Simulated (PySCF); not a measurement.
# C2H8BS: results and run times by method

C2H8BS (SMILES [BH3-]SCC) has 12 atoms, and is taken here with a charge of −1 and with spin multiplicity 1. A run at the CCSD/def2-SVP level (100 basis functions) needed 28 s in PySCF, on 1 thread of an Arm Neoverse V2.

Neighbour distances include: C–S 1.83 Å, B–S 1.95 Å, C–C 1.52 Å, C–H 1.09 Å. Single points, computed with PySCF 2.14.0. Hardware for each run: 1 thread of an Arm Neoverse V2.
- HF (def2-SVP, 100 functions; also forces): 6.9 s; energy −502.41576 hartree, HOMO–LUMO gap 11.99 eV
- B3LYP (def2-SVP, 100 functions; also forces): 36 s; energy −503.92864 hartree, HOMO–LUMO gap 5.69 eV
- PBE0 (def2-SVP, 100 functions; also forces): 36 s; energy −503.62795 hartree, HOMO–LUMO gap 6.30 eV
- MP2 (6-31G**, 100 functions; 8 frozen orbitals): 2.8 s; energy −503.14190 hartree, correlation energy −0.53521 hartree
- CCSD (def2-SVP, 100 functions; 8 frozen orbitals): 28 s; energy −503.02057 hartree, correlation energy −0.60481 hartree

With matching settings and hardware, PBE0/def2-SVP took about 5.2 times as long as HF/def2-SVP. No ratio to HF/def2-SVP is drawn for MP2/6-31G** or CCSD/def2-SVP, since the runs differ in settings.

The CCSD/def2-SVP run was launched with `OMP_NUM_THREADS=1 python input.py`.

Times are wall-clock times, each measured once on a shared host, where other jobs can slow it. Results belong to these settings; their convergence is not shown here.
